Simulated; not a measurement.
Timings for Ti4O3: PBE, r²SCAN and more

The system is a crystal of composition Ti4O3. A relaxation of cell and atoms at the r²SCAN level (7 atoms, 12×12×12 k mesh) took 79 s, on 2 threads of an Intel Xeon 6975P-C (Granite Rapids).

Starting cell: 7 atoms, space group I4/mmm, edges of 5.096 Å, angles of 130.5°, 130.5° and 72.6°, 10.69 Å³ per atom. Relaxations of cell and atoms, run with an electronic-structure code. Settings: a 12×12×12 k mesh; no spin polarisation.

Method  Basis        Relaxed volume (Å³/atom)  Gap (eV)  Wall time  Hardware                                        Notes
PBE     PAW, 420 eV  10.80                     none      2.0 min    1 thread, Intel Xeon 6975P-C (Granite Rapids)   also fields on a grid
PBEsol  PAW, 420 eV  10.40                     none      71 s       2 threads, Intel Xeon 6975P-C (Granite Rapids)  also fields on a grid
r²SCAN  PAW, 500 eV  10.62                     none      79 s       2 threads, Intel Xeon 6975P-C (Granite Rapids)

No ratio to PBE is drawn for r²SCAN, since the runs differ in hardware and settings.

The r²SCAN run was launched with:
    dft run input.yaml --threads 2 --pin off --max-ram 5120MiB --backend cpu --events-out ev --progress --plain --runs-dir out

Each time is the wall time of a single run on a shared host, where other jobs can slow it. The times of the program are those of a development build of December 2026. The results hold for the settings shown, and need not be converged.
